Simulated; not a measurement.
# C2H3FGeOS: results and run times by method

C2H3FGeOS (SMILES FC(=C=S)[O][GeH3]) has 9 atoms, and is taken here as neutral and with spin multiplicity 1. A run at the CCSD(T)/def2-TZVPP level (256 basis functions) took 5.3 min, on 4 threads of an Arm Neoverse V2.

Neighbour distances include: Ge–O 1.82 Å, C–S 1.55 Å, C–F 1.34 Å, C–O 1.32 Å. Single points, run with an electronic-structure code. Each one ran with 4 threads of an Arm Neoverse V2.

| Method | Basis | Energy (hartree) | Correlation energy (hartree) | HOMO–LUMO gap (eV) | Dipole (D) | Wall time | Notes |
| --- | --- | --- | --- | --- | --- | --- | --- |
| LDA | def2-TZVPP (256 functions) | −2721.93785 | – | 1.12 | – | 1.6 s |  |
| BLYP-D4 | def2-TZVPP (256 functions) | −2728.36751 | – | 1.22 | – | 2.6 s |  |
| B97M-V | def2-TZVPP (256 functions) | −2727.79036 | – | 1.65 | – | 9.0 s |  |
| r²SCAN-D4 | def2-TZVPP (256 functions) | −2728.17819 | – | 1.46 | 2.86 | 6.0 s | also forces |
| BHLYP-D4 | def2-TZVPP (256 functions) | −2728.19261 | – | 5.34 | – | 4.2 s |  |
| HSE06-D4 | def2-TZVPP (256 functions) | −2727.64975 | – | 2.44 | – | 4.1 s |  |
| PBE0-D4 | def2-TZVPP (256 functions) | −2727.66799 | – | 3.22 | – | 3.7 s |  |
| B2PLYP | def2-TZVPP (256 functions) | −2727.67107 | – | – | – | 7.5 s | 18 frozen orbitals |
| MP2 | def2-QZVPP (477 functions) | −2726.33888 | −1.54605 | – | – | 29 s | 18 frozen orbitals |
| RPA@PBE | def2-TZVPP (256 functions) | −2726.51787 | −1.88726 | – | – | 8.0 s | 18 frozen orbitals |
| CCSD(T) | def2-TZVPP (256 functions) | −2726.01473 | −1.28620 | – | – | 5.3 min | 18 frozen orbitals |

On like hardware and at like settings, B2PLYP/def2-TZVPP took about 4.7 times as long as LDA/def2-TZVPP, RPA@PBE/def2-TZVPP about 5.0 times and CCSD(T)/def2-TZVPP about 200 times. No ratio to LDA/def2-TZVPP is drawn for r²SCAN-D4/def2-TZVPP or MP2/def2-QZVPP, since the runs differ in settings.

Times are wall-clock times, each measured once on a host shared with other jobs, which makes it rough. The times of the program are those of a development build of December 2026. Unless noted, its times include a search for a lower state from other starts. Results belong to these settings; their convergence is not shown here.
